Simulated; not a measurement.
# Timings for VNHF3: PBE, PBE0 and more

VNHF3 has 6 atoms, and is taken here as neutral and with spin multiplicity 3, which need not be its ground state. A run at the PBE0-D4/def2-TZVP level (175 basis functions) finished in 8.5 s, on 4 threads of an Intel Xeon 6975P-C (Granite Rapids). Every run below took under ten seconds.

Neighbour distances: V–F 1.73 Å, V–N 1.61 Å, N–H 1.03 Å. Single points, computed with an electronic-structure code. Settings: def2-TZVP (175 functions); unrestricted; no search from other starts. Hardware for each run: 4 threads of an Intel Xeon 6975P-C (Granite Rapids).

| Method | Energy (hartree) | Wall time | Notes |
| --- | --- | --- | --- |
| PBE-D4 | −1298.57016 | 4.9 s | started from an earlier run |
| r²SCAN-D4 | −1298.95510 | 7.5 s | started from an earlier run |
| PBE0-D4 | −1298.55096 | 8.5 s |  |

No ratio to PBE-D4 is drawn for r²SCAN-D4 or PBE0-D4, because of different settings or a start from an earlier run.

The PBE0-D4 run was launched with `dft run in.yaml --threads 4 --pin off --events-out ev --progress --plain --max-ram 3916MiB`.

Each time is the wall time of a single run on a host shared with other jobs, which makes it rough. The times of the program are those of a development build of December 2026. The results hold for the settings shown, and need not be converged.
